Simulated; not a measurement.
# Timings for Mg2La4Ge2O12: PBEsol and r²SCAN

The system is a supercell of composition Mg2La4Ge2O12. A relaxation of the atoms at the r²SCAN level (20 atoms, 2×2×2 k mesh) took 48 s, on 8 threads of an Intel Xeon 6975P-C (Granite Rapids). Every run below took under a minute.

Starting cell: 20 atoms, edges of 5.521, 5.521 and 9.444 Å, angles of 73°, 73° and 60°, 11.73 Å³ per atom. Relaxation of the atoms, computed with an electronic-structure code. Further output: fields on a grid. Settings: plane waves to 500 eV with PAW; a 2×2×2 k mesh; no spin polarisation. r²SCAN took 48 s on 8 threads of an Intel Xeon 6975P-C (Granite Rapids). Result: gap 2.58 eV.

Another structure of this composition, at the start: 20 atoms, edges of 5.512, 5.512 and 9.395 Å, angles of 72.9°, 72.9° and 60°, 11.63 Å³ per atom. Relaxation of the atoms, run with an electronic-structure code. Further output: fields on a grid. Settings: plane waves to 420 eV with PAW; a 2×2×2 k mesh; no spin polarisation. PBEsol took 14 s on 8 threads of an Intel Xeon 6975P-C (Granite Rapids). Result: gap 2.78 eV.

The r²SCAN run was launched with `dft run input.yaml --threads 8 --pin off --max-ram 16384MiB --backend cpu --events-out ev --progress --plain --runs-dir out`.

Times are wall-clock times, each measured once on a shared host, where other jobs can slow it. The times of the program are those of a development build of December 2026. Gaps lie between the cell's highest filled and lowest empty level on the k mesh. Results belong to these settings; their convergence is not shown here.
